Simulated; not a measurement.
# Timings for LiZn8Ga16O32: PBEsol and HSE06

The system is a supercell of composition LiZn8Ga16O32. A run at the HSE06 level (57 atoms, 1×1×1 shifted k mesh) needed 24 s, on one NVIDIA GB200 GPU and 8 threads of an Arm Neoverse V2. Every run below took under a minute.

Cell: 57 atoms, edges of 8.340 Å, angles of 90°, 10.18 Å³ per atom. Single point with forces, populations and analysis of states, computed with an electronic-structure code. Settings: plane waves to 420 eV with PAW; a 1×1×1 shifted k mesh; spin-polarised; symmetry off. HSE06 took 24 s on one NVIDIA GB200 GPU and 8 threads of an Arm Neoverse V2. Result: gap 0.41 eV, largest force 0.272 eV/Å, net moment 1.00 μB.

At one k point in this cell, the results of HSE06 may be off.

Starting cell: 57 atoms, edges of 8.340 Å, angles of 90°, 10.18 Å³ per atom. Its atoms' positions may differ from those above. Relaxation of the atoms, run with an electronic-structure code. Further output: populations. Settings: plane waves to 420 eV with PAW; a 1×1×1 shifted k mesh; spin-polarised; symmetry off. PBEsol took 4.5 s on one NVIDIA GB200 GPU and 8 threads of an Arm Neoverse V2. Result: gap 0.04 eV, net moment 0.76 μB.

The HSE06 run was launched with `dft run in.yaml --threads 8 --pin off --max-ram 118750MiB --runs-dir r --events-out ev --progress --plain --backend cuda --devices 0, --max-vram 170GiB`.

Times are wall-clock times, each measured once on a host shared with other jobs, which makes it rough. Other jobs may have used the GPU too. The times of the program are those of a development build of December 2026. With spin, its times can include a search for a lower state. Gaps lie between the cell's highest filled and lowest empty level on the k mesh. The 1×1×1 mesh is coarse, and a denser one would cost more. The results hold for the settings shown, and need not be converged.
